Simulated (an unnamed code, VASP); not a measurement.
# In27P26: results and run times by method

The system is a supercell of composition In27P26. A run at the HSE06 level (53 atoms, 1×1×1 shifted k mesh) needed 2.3 min in the unnamed code, on one NVIDIA H100 GPU and 2 threads of an AMD EPYC 7R13 (Zen 3), building on an earlier run.

Cell: 53 atoms, edges of 12.532 Å, angles of 60°, 26.26 Å³ per atom. Single points with forces, run with the unnamed code. Settings: spin-polarised; total moment held. Each one ran with one NVIDIA H100 GPU and 2 threads of an AMD EPYC 7R13 (Zen 3).
- r²SCAN (plane waves to 500 eV with PAW; 2×2×2 shifted mesh): 46 s; no gap, largest force 0.124 eV/Å, net moment 1.00 μB
- HSE06 (plane waves to 420 eV with PAW; 1×1×1 shifted mesh; started from an earlier run; also populations, field gradients and analysis of states): 2.3 min; largest force 0.471 eV/Å

No ratio is drawn from the two times, since the runs differ in settings. At one k point in this cell, the results of HSE06 may be off.

Another structure of this composition: 53 atoms, edges of 12.113 Å, angles of 60°, 23.71 Å³ per atom. Single point with forces, stress, populations and fields on a grid, computed with VASP 6.6.1. Settings: plane waves to 400 eV with PAW (In_d, P); a 1×1×1 k mesh; spin-polarised; PBE. Result: pressure 3.1 GPa, largest force 0.039 eV/Å, net moment 0.90 μB.

A busy host probably lengthened the run of PBE.

Times are wall-clock times, each measured once on a shared host, where other jobs can slow it. Other jobs may have used the GPU too. The times of the unnamed code are those of a development build of December 2026. With spin, its times can include a search for a lower state. Results belong to these settings; their convergence is not shown here.
